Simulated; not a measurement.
# AlGeSiH7: results and run times by method

AlGeSiH7 has 10 atoms, and is taken here as neutral and with spin multiplicity 1. A run at the r²SCAN-D4/def2-SVP level (103 basis functions) needed 1.9 s, on 2 threads of an Intel Xeon Platinum 8259CL (Cascade Lake).

Neighbour distances include: Al–Ge 2.53 Å, Al–Si 2.47 Å, Ge–H 1.60 to 1.61 Å, Si–H 1.49 Å. Single points, run with an electronic-structure code. Hardware for each run: 2 threads of an Intel Xeon Platinum 8259CL (Cascade Lake).
- r²SCAN-D4 (def2-SVP, 103 functions; no search from other starts): 1.9 s; energy −2612.49679 hartree, HOMO–LUMO gap 1.30 eV
- HF (STO-3G, 43 functions): 0.28 s; energy −2580.24245 hartree

No cost ratio is given, since the runs differ in settings.

The r²SCAN-D4/def2-SVP run was launched with `dft run input.yaml --threads 2 --pin off --max-ram 4350MiB --events-out events.jsonl --progress --plain --runs-dir runs`.

Each time is the wall time of a single run on a host shared with other jobs, which makes it rough. The times of the program are those of a development build of December 2026. Unless noted, its times include a search for a lower state from other starts. The results hold for the settings shown, and need not be converged.
